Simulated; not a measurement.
What PBE and CCSD(T) cost for C2H9InN

C2H9InN has 13 atoms, and is taken here with a charge of −1 and with spin multiplicity 1. A run at the CCSD(T)/def2-SVPD level (164 basis functions) finished in 56 s, on 4 threads of an Arm Neoverse V1, building on an earlier run. Every run below took under a minute.

Neighbour distances: In–N 2.17 Å, C–N 1.43 Å, In–H 1.78 to 1.79 Å, C–H 1.10 to 1.12 Å. Single points, run with an electronic-structure code. Settings: no search from other starts. Each run used 4 threads of an Arm Neoverse V1.

Method     Basis                       Energy (hartree)  Correlation energy (hartree)  HOMO–LUMO gap (eV)  Wall time  Notes
PBE-D4     def2-TZVPD (248 functions)  −326.38285        –                             2.74                3.2 s      core potential; started from an earlier run
r²SCAN-D4  def2-TZVPD (248 functions)  −326.55043        –                             3.52                7.5 s      core potential; started from an earlier run; also forces
HF         STO-3G (51 functions)       −5816.53404       –                             18.30               0.30 s
B3LYP-D4   def2-TZVPD (248 functions)  −326.66089        –                             4.00                4.8 s      core potential; started from an earlier run
PBE0-D4    def2-TZVPD (248 functions)  −326.40074        –                             4.35                4.3 s      core potential; started from an earlier run
ωB97M-V    def2-TZVPD (248 functions)  −326.42448        –                             7.00                15 s       core potential; started from an earlier run
B2PLYP     def2-TZVPD (248 functions)  −326.21173        –                             –                   9.0 s      7 frozen orbitals; core potential; started from an earlier run
MP2        def2-TZVPD (248 functions)  −325.53672        −0.88657                      –                   5.5 s      7 frozen orbitals; core potential; started from an earlier run
RPA@PBE    def2-TZVPD (248 functions)  −326.01981        −1.42850                      –                   11 s       7 frozen orbitals; core potential; started from an earlier run
CCSD(T)    def2-SVPD (164 functions)   −325.21127        −0.71023                      –                   56 s       7 frozen orbitals; core potential; started from an earlier run

No ratio to PBE-D4/def2-TZVPD is drawn for the higher levels, because of different settings or a start from an earlier run. The highest filled level lies above zero in at least one run, where the extra charge is then held only by the finite basis.

The CCSD(T)/def2-SVPD run was launched with:
    dft run in.yaml --threads 4 --pin off --events-out ev --progress --plain --max-ram 3916MiB

Times are wall-clock times, each measured once on a host shared with other jobs, which makes it rough. The program was a development build of December 2026, and later builds may differ in speed. Results belong to these settings; their convergence is not shown here.
